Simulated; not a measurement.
# The cost of calculations on C8H8O

C8H8O (SMILES COc1cccc2c1C2) has 17 atoms, and is taken here as neutral and with spin multiplicity 1. A run at the r²SCAN-D4/def2-SVP level (166 basis functions) finished in 1.7 s, on 4 threads of an Intel Xeon Platinum 8488C (Sapphire Rapids). Every run below took under ten seconds.

Neighbour distances: C–O 1.36 to 1.41 Å, C–C 1.36 to 1.49 Å, C–H 1.08 to 1.09 Å. Single points, run with an electronic-structure code. Each one ran with 4 threads of an Intel Xeon Platinum 8488C (Sapphire Rapids).
- r²SCAN-D4 (def2-SVP, 166 functions; no search from other starts): 1.7 s; energy −384.28019 hartree
- HF (STO-3G, 53 functions): 0.34 s; energy −377.60051 hartree

No cost ratio is given, since the runs differ in settings.

The r²SCAN-D4/def2-SVP run was launched with `dft run input.yaml --threads 4 --pin off --max-ram 8700MiB --events-out events.jsonl --progress --plain --runs-dir runs`.

Each time is the wall time of a single run on a host shared with other jobs, which makes it rough. The times of the program are those of a development build of December 2026. Unless noted, its times include a search for a lower state from other starts. Results belong to these settings; their convergence is not shown here.
